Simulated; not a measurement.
# The cost of calculations on C2H7InOS

C2H7InOS (SMILES C[CH2][In]([OH])[SH]) has 12 atoms, and is taken here as neutral and with spin multiplicity 1. A run at the CCSD(T)/def2-TZVPP level (283 basis functions) took 7.0 s, on one NVIDIA H100 GPU and 2 threads of an AMD EPYC 7R13 (Zen 3).

Neighbour distances include: In–S 2.38 Å, In–O 1.99 Å, In–C 2.15 Å, C–C 1.52 Å. Single points, run with an electronic-structure code. Settings: core potential. Hardware for each run: one NVIDIA H100 GPU and 2 threads of an AMD EPYC 7R13 (Zen 3).

| Method | Basis | Energy (hartree) | Correlation energy (hartree) | HOMO–LUMO gap (eV) | Dipole (D) | Wall time | Notes |
| --- | --- | --- | --- | --- | --- | --- | --- |
| PBE-D4 | def2-TZVPP (283 functions) | −743.75117 | – | 4.23 | 3.22 | 5.5 s | also forces |
| r²SCAN-D4 | def2-TZVPP (283 functions) | −744.06580 | – | 4.79 | 3.34 | 4.5 s | also forces |
| PBE0-D4 | def2-TZVPP (283 functions) | −743.79425 | – | 6.31 | – | 4.9 s |  |
| ωB97M-V | def2-TZVPP (283 functions) | −743.95777 | – | 10.07 | 3.35 | 4.8 s | also forces |
| ωB97X-V | def2-TZVPP (283 functions) | −743.97627 | – | 10.54 | – | 3.1 s |  |
| B2PLYP | def2-TZVPP (283 functions) | −743.63968 | – | – | – | 3.8 s | 12 frozen orbitals |
| MP2 | def2-QZVPP (533 functions) | −742.87544 | −1.31564 | – | – | 5.5 s | 12 frozen orbitals |
| CCSD(T) | def2-TZVPP (283 functions) | −742.68439 | −1.14486 | – | – | 7.0 s | 12 frozen orbitals |

No ratio to PBE-D4/def2-TZVPP is drawn for the higher levels, because of different settings or a GPU on a shared host.

The CCSD(T)/def2-TZVPP run was launched with `dft run in.yaml --threads 2 --pin off --events-out ev --progress --plain --max-ram 32768MiB --backend cuda --devices 0, --max-vram 18GiB`.

Times are wall-clock times, each measured once on a shared host, where other jobs can slow it. Other jobs may have used the GPU too. The program was a development build of December 2026, and later builds may differ in speed. Unless noted, its times include a search for a lower state from other starts. The results hold for the settings shown, and need not be converged.
